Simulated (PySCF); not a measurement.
# Timings for CHS2Yb: PBE, CAM-B3LYP and more

CHS2Yb has 5 atoms, and is taken here with a charge of +2 and with spin multiplicity 1. A run at the CAM-B3LYP level (88 basis functions) needed 4.6 s in PySCF, on 2 threads of an Arm Neoverse V1, building on an earlier run.

Neighbour distances: Yb–S 2.50 Å, Yb–C 2.65 Å, C–S 1.71 Å, C–H 1.11 Å. Single points with forces, computed with PySCF 2.14.0. Settings: Yb lcecp-1-SVP with ECP59, S def2-SVP, C def2-SVP, H def2-SVP (88 functions); density fitting; 13 f electrons in the core, outside the multiplicity; started from an earlier run. Each one ran with 2 threads of an Arm Neoverse V1.
- BP86: 3.6 s; energy −873.71881 hartree, HOMO–LUMO gap 3.22 eV
- PBE: 3.6 s; energy −873.20526 hartree, HOMO–LUMO gap 3.19 eV
- CAM-B3LYP: 4.6 s; energy −873.53247 hartree, HOMO–LUMO gap 6.80 eV
- ωB97X: 4.5 s; energy −873.55347 hartree, HOMO–LUMO gap 9.14 eV

No ratio to PBE is drawn for CAM-B3LYP or ωB97X, because of a start from an earlier run.

The CAM-B3LYP run was launched with `OMP_NUM_THREADS=2 python run.py`.

Each time is the wall time of a single run on a shared host, where other jobs can slow it. The results hold for the settings shown, and need not be converged.
